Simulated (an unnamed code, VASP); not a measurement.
# Timings for LaYF6: r²SCAN

The system is a crystal of composition LaYF6. A relaxation of cell and atoms at the r²SCAN+rVV10 level (8 atoms, 4×4×4 k mesh) finished in 73 min in VASP, with 1 MPI rank on an Intel Xeon Platinum 8481C (Sapphire Rapids).

Starting cell: 8 atoms, space group Fm-3m, edges of 6.347 Å, angles of 60°, 22.60 Å³ per atom. Relaxation of cell and atoms, computed with VASP 6.6.1. Settings: plane waves to 660 eV with PAW (F, La, Y_sv); a 4×4×4 k mesh; no spin polarisation. r²SCAN+rVV10 took 73 min with 1 MPI rank on an Intel Xeon Platinum 8481C (Sapphire Rapids). Result: relaxed volume 22.74 Å³/atom, gap 7.72 eV.

The time of r²SCAN+rVV10 includes a first relaxation with PBE, which took 8.3 min.

Starting cell: 8 atoms, space group I4/mmm, edges of 5.470 Å, angles of 121.8°, 121.8° and 87°, 14.06 Å³ per atom. Relaxation of cell and atoms, computed with the unnamed code. Settings: plane waves to 420 eV with PAW; a 6×6×6 k mesh; no spin polarisation; PBEsol. Result: relaxed volume 22.60 Å³/atom, gap 7.06 eV.

Each step of the r²SCAN+rVV10 run was launched with `mpirun -np 1 vasp_std > vasp.out`.

Each time is the wall time of a single run on a host shared with other jobs, which makes it rough. The unnamed code was a development build of December 2026. Gaps are read on the k mesh, which can miss the band edges. Results belong to these settings; their convergence is not shown here.
